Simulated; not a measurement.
# CH8ClNOSi2 at 2 levels of theory: results, times and hardware

CH8ClNOSi2 (SMILES N[Si]([SiH3])(Cl)CO) has 14 atoms, and is taken here as neutral and with spin multiplicity 1. A geometry optimisation at the B3LYP-D4/STO-3G level (50 basis functions) took 53 s, on 1 thread of an AMD EPYC 7R43 (Zen 3). Every run below took under a minute.

Neighbour distances at the start include: Si–Cl 2.08 Å, Si–Si 2.31 Å, Si–N 1.66 Å, Si–C 1.90 Å. Geometry optimisations, computed with an electronic-structure code.

| Method | Basis | Energy (hartree) | Dipole (D) | Wall time | Hardware |
| --- | --- | --- | --- | --- | --- |
| B3LYP-D4 | STO-3G (50 functions) | −1198.20096 | 2.76 | 53 s | 1 thread, AMD EPYC 7R43 (Zen 3) |
| r²SCANh-D4 | 6-31G (82 functions) | −1211.77638 | 2.80 | 47 s | 2 threads, Intel Xeon Platinum 8488C (Sapphire Rapids) |

No ratio is drawn from the two times, since the runs differ in hardware and settings.

The B3LYP-D4/STO-3G run was launched with `dft run input.yaml --threads 1 --pin off --max-ram 2048MiB --backend cpu --events-out ev --progress --plain --runs-dir out`.

Each time is the wall time of a single run on a host shared with other jobs, which makes it rough. The program was a development build of December 2026, and later builds may differ in speed. Unless noted, its times include a search for a lower state from other starts. The results hold for the settings shown, and need not be converged.
